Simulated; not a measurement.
Timings for C2H6O2Se: LDA, CCSD(T) and more

C2H6O2Se (SMILES COC(O)[SeH]) has 11 atoms, and is taken here as neutral and with spin multiplicity 1. A run at the CCSD(T)/def2-TZVPP level (256 basis functions) took 5.5 min, on 4 threads of an Arm Neoverse V2. Every run below took under ten minutes.

Neighbour distances include: C–Se 1.97 Å, C–O 1.37 to 1.42 Å, Se–H 1.47 Å, O–H 0.96 Å. Single points, computed with an electronic-structure code. Each run used 4 threads of an Arm Neoverse V2.

Method     Basis                       Energy (hartree)  Correlation energy (hartree)  HOMO–LUMO gap (eV)  Dipole (D)  Wall time  Notes
LDA        def2-TZVPP (256 functions)  −2626.66378       –                             4.63                –           1.4 s
revPBE-D4  def2-TZVPP (256 functions)  −2631.65055       –                             4.68                –           2.3 s
B97M-V     def2-TZVPP (256 functions)  −2631.41134       –                             5.25                –           11 s
r²SCAN-D4  def2-TZVPP (256 functions)  −2631.76554       –                             5.19                1.74        6.0 s      also forces
HSE06-D4   def2-TZVPP (256 functions)  −2631.35484       –                             5.99                –           3.9 s
PBE0-D4    def2-TZVPP (256 functions)  −2631.36360       –                             6.77                –           3.6 s
ωB97X-V    def2-TZVPP (256 functions)  −2631.60263       –                             11.22               –           9.0 s
PBE-QIDH   def2-TZVPP (256 functions)  −2631.00794       –                             –                   –           7.0 s      13 frozen orbitals
MP2        def2-QZVPP (497 functions)  −2630.38644       −1.46266                      –                   –           30 s       13 frozen orbitals
RPA@PBE    def2-TZVPP (256 functions)  −2630.51702       −1.71776                      –                   –           6.5 s      13 frozen orbitals
CCSD(T)    def2-TZVPP (256 functions)  −2630.03593       −1.17036                      –                   –           5.5 min    13 frozen orbitals

At the same numerical settings on the same kind of machine, PBE-QIDH/def2-TZVPP took about 5.2 times as long as LDA/def2-TZVPP, RPA@PBE/def2-TZVPP about 4.8 times and CCSD(T)/def2-TZVPP about 240 times. No ratio to LDA/def2-TZVPP is drawn for r²SCAN-D4/def2-TZVPP or MP2/def2-QZVPP, since the runs differ in settings.

The CCSD(T)/def2-TZVPP run was launched with:
    dft run in.yaml --threads 4 --pin off --events-out ev --progress --plain --max-ram 10444MiB

Times are wall-clock times, each measured once on a shared host, where other jobs can slow it. The times of the program are those of a development build of December 2026. Unless noted, its times include a search for a lower state from other starts. Results belong to these settings; their convergence is not shown here.
